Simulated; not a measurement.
# Ru16HO: results and run times by method

The system is a slab of composition Ru16HO. A run at the r²SCAN level (18 atoms, 6×6×1 k mesh) needed 2.0 min, on 4 threads of an Intel Xeon at 2.5 GHz (Skylake/Cascade Lake). Every run below took under five minutes.

Cell: 18 atoms, edges of 5.400, 5.400 and 22.915 Å, angles of 90°, 90° and 60°. Single points with forces, computed with an electronic-structure code. Settings: a 6×6×1 k mesh; no spin polarisation. Each run used 4 threads of an Intel Xeon at 2.5 GHz (Skylake/Cascade Lake).

| Method | Basis | Gap (eV) | Largest force (eV/Å) | Wall time |
| --- | --- | --- | --- | --- |
| PBE | PAW, 420 eV | none | 0.862 | 58 s |
| PBEsol | PAW, 420 eV | none | 0.892 | 53 s |
| r²SCAN | PAW, 500 eV | none | 0.937 | 2.0 min |

No ratio to PBE is drawn for r²SCAN, since the runs differ in settings. The forces show that the atoms are well away from equilibrium.

The r²SCAN run was launched with `dft run input.yaml --threads 4 --pin off --max-ram 8192MiB --backend cpu --events-out ev --progress --plain --runs-dir out`.

Each time is the wall time of a single run on a host shared with other jobs, which makes it rough. The program was a development build of December 2026, and later builds may differ in speed. The results hold for the settings shown, and need not be converged.
